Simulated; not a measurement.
# How long does HSE06 take for Ag16Br15Cl?

The system is a periodic cell of composition Ag16Br15Cl. A run at the HSE06 level (64 atoms, 1×1×1 k mesh) finished in 26 s, on one NVIDIA GB200 GPU and 8 threads of an Arm Neoverse V2. Every run below took under a minute.

Cell: 64 atoms, edges of 11.321 Å, angles of 90°, 22.67 Å³ per atom. Single point with forces, populations and analysis of states, run with an electronic-structure code. Settings: plane waves to 420 eV with PAW; a 1×1×1 k mesh; no spin polarisation. HSE06 took 26 s on one NVIDIA GB200 GPU and 8 threads of an Arm Neoverse V2. Result: gap 2.00 eV, largest force 0.016 eV/Å.

Starting cell: 64 atoms, edges of 11.322 Å, angles of 90°, 22.68 Å³ per atom. Relaxation of the atoms and part of the cell, run with an electronic-structure code. Further output: populations. Settings: plane waves to 420 eV with PAW; a 1×1×1 shifted k mesh; no spin polarisation; symmetry off. PBEsol took 4.6 s on one NVIDIA GB200 GPU and 8 threads of an Arm Neoverse V2. Result: relaxed volume 22.67 Å³/atom, gap 1.60 eV.

The HSE06 run was launched with `dft run in.yaml --threads 8 --pin off --max-ram 118750MiB --runs-dir r --events-out ev --progress --plain --backend cuda --devices 0, --max-vram 170GiB`.

Each time is the wall time of a single run on a host shared with other jobs, which makes it rough. Other jobs may have used the GPU too. The program was a development build of December 2026, and later builds may differ in speed. Gaps are read on the k mesh, which can miss the band edges. Results belong to these settings; their convergence is not shown here.
